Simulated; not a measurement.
# What r²SCAN and PBE0 cost for MgBO2Br

MgBO2Br (SMILES O=B[O][Mg][Br]) has 5 atoms, and is taken here as neutral and with spin multiplicity 3, which need not be its ground state. A run at the PBE0/def2-TZVPD level (209 basis functions) took 1.7 min, on 1 thread of an Intel Xeon 6975P-C (Granite Rapids).

Neighbour distances: Mg–Br 2.33 Å, Mg–O 1.81 Å, B–O 1.22 to 1.30 Å. Single point, run with an electronic-structure code. Settings: def2-TZVPD (209 functions); unrestricted. PBE0 took 1.7 min on 1 thread of an Intel Xeon 6975P-C (Granite Rapids). Result: energy −2949.05467 hartree.

Another geometry was used too. Neighbour distances: Mg–Br 2.29 Å, Mg–O 1.73 Å, B–O 1.20 to 1.28 Å. Single point, run with an electronic-structure code. Settings: def2-SVP (92 functions); unrestricted; no search from other starts. r²SCAN-D4 took 5.1 s on 1 thread of an Intel Xeon 6975P-C (Granite Rapids). Result: energy −2948.95419 hartree.

The PBE0/def2-TZVPD run was launched with `dft run input.yaml --threads 1 --pin off --max-ram 2610MiB --events-out events.jsonl --progress --plain --runs-dir runs`.

Times are wall-clock times, each measured once on a shared host, where other jobs can slow it. The program was a development build of December 2026, and later builds may differ in speed. Unless noted, its times include a search for a lower state from other starts. Results belong to these settings; their convergence is not shown here.
